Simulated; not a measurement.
# Timings for C7H5ClO2: LDA, CCSD(T) and more

C7H5ClO2 (SMILES O=C(O)c1ccc(Cl)cc1) has 15 atoms, and is taken here as neutral and with spin multiplicity 1. A run at the CCSD(T)/def2-TZVPP level (391 basis functions) needed 47 s, on one NVIDIA H100 GPU and 2 threads of an AMD EPYC 7R13 (Zen 3). Every run below took under a minute.

Neighbour distances include: C–Cl 1.72 Å, C–O 1.20 to 1.34 Å, C–C 1.38 to 1.48 Å, O–H 0.97 Å. Single points, run with an electronic-structure code. Each one ran with one NVIDIA H100 GPU and 2 threads of an AMD EPYC 7R13 (Zen 3).

| Method | Basis | Energy (hartree) | Correlation energy (hartree) | HOMO–LUMO gap (eV) | Dipole (D) | Wall time | Notes |
| --- | --- | --- | --- | --- | --- | --- | --- |
| LDA | def2-TZVPP (391 functions) | −875.60729 | – | 3.88 | – | 5.5 s |  |
| BLYP-D4 | def2-TZVPP (391 functions) | −880.51846 | – | 3.91 | – | 8.0 s |  |
| B97M-V | def2-TZVPP (391 functions) | −880.46566 | – | 4.36 | – | 9.0 s |  |
| r²SCAN-D4 | def2-TZVPP (391 functions) | −880.36035 | – | 4.26 | 1.44 | 7.5 s | also forces |
| HSE06-D4 | def2-TZVPP (391 functions) | −879.96464 | – | 5.04 | – | 8.0 s |  |
| PBE0-D4 | def2-TZVPP (391 functions) | −879.99448 | – | 5.80 | – | 6.5 s |  |
| r²SCANh-D4 | def2-TZVPP (391 functions) | −880.33506 | – | 4.95 | – | 7.0 s |  |
| B2PLYP | def2-TZVPP (391 functions) | −880.15124 | – | – | – | 10 s | 14 frozen orbitals |
| MP2 | def2-QZVPP (733 functions) | −879.30937 | −1.86327 | – | – | 9.0 s | 14 frozen orbitals |
| RPA@PBE | def2-TZVPP (391 functions) | −880.00403 | −2.69028 | – | – | 12 s | 14 frozen orbitals |
| CCSD(T) | def2-TZVPP (391 functions) | −879.26803 | −1.85186 | – | – | 47 s | 14 frozen orbitals |

No ratio to LDA/def2-TZVPP is drawn for the higher levels, because of different settings or a GPU on a shared host.

The CCSD(T)/def2-TZVPP run was launched with `dft run in.yaml --threads 2 --pin off --events-out ev --progress --plain --max-ram 32768MiB --backend cuda --devices 0, --max-vram 18GiB`.

Each time is the wall time of a single run on a host shared with other jobs, which makes it rough. Other jobs may have used the GPU too. The program was a development build of December 2026, and later builds may differ in speed. Unless noted, its times include a search for a lower state from other starts. Results belong to these settings; their convergence is not shown here.
